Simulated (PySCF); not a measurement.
Timings for C14H13NO2: PBE, B3LYP and more

C14H13NO2 (SMILES Oc1ccc(O)c(C=NCc2ccccc2)c1) has 30 atoms, and is taken here as neutral and with spin multiplicity 1. An NMR calculation at the B3LYP/pcSseg-1 level (354 basis functions) finished in 2.8 min in PySCF, on 1 thread of an Intel Xeon Platinum 8375C (Ice Lake). Every run below took under five minutes.

Neighbour distances include: C–O 1.34 to 1.36 Å, C–N 1.27 to 1.43 Å, C–C 1.38 to 1.51 Å, O–H 0.96 to 0.99 Å. NMR calculations, computed with PySCF 2.14.0 (with in-house routines). Settings: pcSseg-1 (354 functions); density fitting. Each run used 1 thread of an Intel Xeon Platinum 8375C (Ice Lake).

Method  Mean C shielding (ppm)  Mean H shielding (ppm)  HOMO–LUMO gap (eV)  Wall time
PBE     51.6                    24.50                   2.61                3.5 min
B3LYP   48.1                    24.69                   4.08                2.8 min
PBE0    53.9                    24.47                   4.44                2.5 min

On like hardware and at like settings, PBE0 took about 0.72 times as long as PBE. A ratio under one can come from fewer iterations or a quieter host.

Times are wall-clock times, each measured once on a host shared with other jobs, which makes it rough. The results hold for the settings shown, and need not be converged.
